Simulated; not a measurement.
# What HF and r²SCAN cost for C2H6BrGaO

C2H6BrGaO has 11 atoms, and is taken here as neutral and with spin multiplicity 1. A run at the r²SCAN-D4/def2-SVP level (136 basis functions) took 3.0 s, on 2 threads of an Intel Xeon Platinum 8259CL (Cascade Lake).

Neighbour distances include: Ga–Br 2.79 Å, C–Br 1.98 Å, Ga–O 2.13 Å, Ga–C 2.01 to 2.03 Å. Single points, computed with an electronic-structure code. Each one ran with 2 threads of an Intel Xeon Platinum 8259CL (Cascade Lake).
- r²SCAN-D4 (def2-SVP, 136 functions; no search from other starts): 3.0 s; energy −4653.23170 hartree, HOMO–LUMO gap 4.99 eV
- HF (STO-3G, 57 functions): 0.77 s; energy −4597.65619 hartree

No ratio is drawn from the two times, since the runs differ in settings.

The r²SCAN-D4/def2-SVP run was launched with `dft run input.yaml --threads 2 --pin off --max-ram 5220MiB --events-out events.jsonl --progress --plain --runs-dir runs`.

Times are wall-clock times, each measured once on a shared host, where other jobs can slow it. The program was a development build of December 2026, and later builds may differ in speed. Unless noted, its times include a search for a lower state from other starts. Results belong to these settings; their convergence is not shown here.
